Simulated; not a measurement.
# C5H5FN2O at 3 levels of theory: results, times and hardware

C5H5FN2O (SMILES COc1cncc(F)n1) has 14 atoms, and is taken here as neutral and with spin multiplicity 1. A run at the CCSD(T)/def2-SVP level (151 basis functions) needed 2.3 min, on 2 threads of an Intel Xeon at 2.5 GHz (Skylake/Cascade Lake). Every run below took under five minutes.

Neighbour distances include: C–F 1.33 Å, C–O 1.33 to 1.42 Å, C–N 1.32 to 1.34 Å, C–C 1.39 to 1.41 Å. Single points, computed with an electronic-structure code. Each one ran with 2 threads of an Intel Xeon at 2.5 GHz (Skylake/Cascade Lake).
- MP2 (def2-TZVPP, 349 functions; 9 frozen orbitals): 51 s; energy −477.27733 hartree, correlation energy −1.65955 hartree
- CCSD(T) (def2-SVP, 151 functions; 9 frozen orbitals): 2.3 min; energy −476.48250 hartree, correlation energy −1.41939 hartree

No cost ratio is given, since the runs differ in settings.

Another geometry was used too. Neighbour distances include: C–F 1.34 Å, C–O 1.33 to 1.42 Å, C–N 1.31 to 1.33 Å, C–C 1.38 to 1.41 Å. Single point, computed with an electronic-structure code. Settings: def2-SVP (151 functions); no search from other starts. r²SCAN-D4 took 6.0 s on 2 threads of an Intel Xeon at 2.5 GHz (Skylake/Cascade Lake). Result: energy −477.49372 hartree, HOMO–LUMO gap 4.19 eV.

The CCSD(T)/def2-SVP run was launched with `dft run input.yaml --threads 2 --pin off --max-ram 5220MiB --events-out events.jsonl --progress --plain --runs-dir runs`.

Times are wall-clock times, each measured once on a shared host, where other jobs can slow it. The times of the program are those of a development build of December 2026. Unless noted, its times include a search for a lower state from other starts. Results belong to these settings; their convergence is not shown here.
